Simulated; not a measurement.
# Cs2GeTe3O12: results and run times by method

The system is a crystal of composition Cs2GeTe3O12. A run at the r²SCAN level (18 atoms, 4×4×4 k mesh) took 57 s, on 1 thread of an Intel Xeon Platinum 8259CL (Cascade Lake). Every run below took under a minute.

Cell: 18 atoms, space group R-3m, edges of 7.031 Å, angles of 61.5°, 14.11 Å³ per atom. Single points with forces, stress, populations and field gradients, run with an electronic-structure code. Settings: a 4×4×4 k mesh; no spin polarisation. Each run used 1 thread of an Intel Xeon Platinum 8259CL (Cascade Lake).

| Method | Basis | Gap (eV) | Pressure (GPa) | Largest force (eV/Å) | Wall time | Notes |
| --- | --- | --- | --- | --- | --- | --- |
| PBE | PAW, 420 eV | 0.87 | 7.3 | 0.552 | 34 s | also fields on a grid |
| r²SCAN | PAW, 500 eV | 1.43 | 0.6 | 0.108 | 57 s |  |

No cost ratio is given, since the runs differ in settings.

The r²SCAN run was launched with `dft run input.yaml --threads 1 --pin off --max-ram 2560MiB --backend cpu --events-out ev --progress --plain --runs-dir out`.

Times are wall-clock times, each measured once on a host shared with other jobs, which makes it rough. The program was a development build of December 2026, and later builds may differ in speed. Gaps are read on the k mesh, which can miss the band edges. Results belong to these settings; their convergence is not shown here.
